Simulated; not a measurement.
# ScAlN2 at 10 levels of theory: results, times and hardware

ScAlN2 has 4 atoms, and is taken here as neutral and with spin multiplicity 3, which need not be its ground state. A run at the RPA@PBE/def2-TZVP level (144 basis functions) needed 3.2 s, on 4 threads of an Arm Neoverse V2, building on an earlier run. Every run below took under ten seconds.

Neighbour distances: Sc–Al 2.71 Å, Sc–N 1.88 Å, Al–N 1.81 Å. Single points, computed with an electronic-structure code. Settings: unrestricted; no search from other starts. Each one ran with 4 threads of an Arm Neoverse V2.

| Method | Basis | Energy (hartree) | Correlation energy (hartree) | Wall time | Notes |
| --- | --- | --- | --- | --- | --- |
| BLYP-D4 | def2-TZVP (144 functions) | −1112.66501 | – | 2.2 s | started from an earlier run |
| PBE-D4 | def2-TZVP (144 functions) | −1112.17693 | – | 2.0 s | started from an earlier run |
| r²SCAN-D4 | def2-TZVP (144 functions) | −1112.52755 | – | 4.5 s | started from an earlier run |
| HF | 6-31G (58 functions) | −1110.37045 | – | 0.60 s |  |
| B3LYP-D4 | def2-TZVP (144 functions) | −1112.67114 | – | 2.8 s | started from an earlier run |
| CAM-B3LYP-D4 | def2-TZVP (144 functions) | −1112.60486 | – | 6.5 s | started from an earlier run |
| PBE0-D4 | def2-TZVP (144 functions) | −1112.20038 | – | 3.0 s | started from an earlier run |
| B2PLYP | def2-TZVP (144 functions) | −1112.27541 | – | 6.0 s | 12 frozen orbitals; started from an earlier run |
| MP2 | def2-TZVP (144 functions) | −1111.20262 | −0.65014 | 3.8 s | 12 frozen orbitals; started from an earlier run |
| RPA@PBE | def2-TZVP (144 functions) | −1111.63121 | −1.18318 | 3.2 s | 12 frozen orbitals; started from an earlier run |

No ratio to PBE-D4/def2-TZVP is drawn for the higher levels, because of a start from an earlier run. ⟨S²⟩ of the unrestricted determinant reaches 2.97, against 2.00 for a pure spin state.

The RPA@PBE/def2-TZVP run was launched with `dft run in.yaml --threads 4 --pin off --events-out ev --progress --plain --max-ram 3916MiB`.

Each time is the wall time of a single run on a host shared with other jobs, which makes it rough. The times of the program are those of a development build of December 2026. Results belong to these settings; their convergence is not shown here.
